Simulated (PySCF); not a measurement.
# How long does PBE0 take for C5H12N2O?

C5H12N2O (SMILES CN(C)C(=O)N(C)C) has 20 atoms, and is taken here as neutral and with spin multiplicity 1. An NMR calculation at the PBE0/pcSseg-1 level (196 basis functions) took 74 s in PySCF, on 1 thread of an Intel Xeon at 2.5 GHz. Every run below took under five minutes.

Neighbour distances: C–O 1.22 Å, C–N 1.38 to 1.44 Å, C–H 1.10 to 1.11 Å. NMR calculations, computed with PySCF 2.14.0 (with in-house routines). Settings: pcSseg-1 (196 functions); density fitting. Hardware for each run: 1 thread of an Intel Xeon at 2.5 GHz.

| Method | Mean C shielding (ppm) | Mean H shielding (ppm) | HOMO–LUMO gap (eV) | Wall time | Notes |
| --- | --- | --- | --- | --- | --- |
| PBE0 | 120.1 | 28.54 | 7.72 | 74 s | continuum solvent, methanol |
| WP04 | 106.7 | 28.92 | 6.71 | 74 s | continuum solvent, chloroform |
| ωB97X-D | 119.6 | 28.69 | 11.47 | 79 s | continuum solvent, chloroform |

No ratio to PBE0 is drawn for WP04 or ωB97X-D, since the runs differ in settings.

Each time is the wall time of a single run on a host shared with other jobs, which makes it rough. The results hold for the settings shown, and need not be converged.
